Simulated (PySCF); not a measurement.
# How long does PBE0 take for C2H2FO3?

C2H2FO3 (SMILES O=C([O-])OCF) has 8 atoms, and is taken here with a charge of −1 and with spin multiplicity 1. A TDDFT calculation at the PBE0/def2-SVPD level (148 basis functions) took 5.6 s in PySCF, on 1 thread of an AMD EPYC 9B45 (Zen 5). Every run below took under ten seconds.

Neighbour distances: C–F 1.41 Å, C–O 1.20 to 1.56 Å, C–H 1.11 Å. TDDFT calculations with polarisability, run with PySCF 2.14.0 (with in-house routines). Settings: density fitting. Each run used 1 thread of an AMD EPYC 9B45 (Zen 5).
- OLYP (pcSseg-1, 112 functions; 6 singlets and 5 triplets): 5.6 s; lowest singlet excitation 5.61 eV, HOMO–LUMO gap 5.55 eV
- PBE0 (def2-SVPD, 148 functions; 6 singlets and 2 triplets): 5.6 s; lowest singlet excitation 6.15 eV, HOMO–LUMO gap 7.16 eV

No ratio is drawn from the two times, since the runs differ in settings.

Each time is the wall time of a single run on a shared host, where other jobs can slow it. Results belong to these settings; their convergence is not shown here.
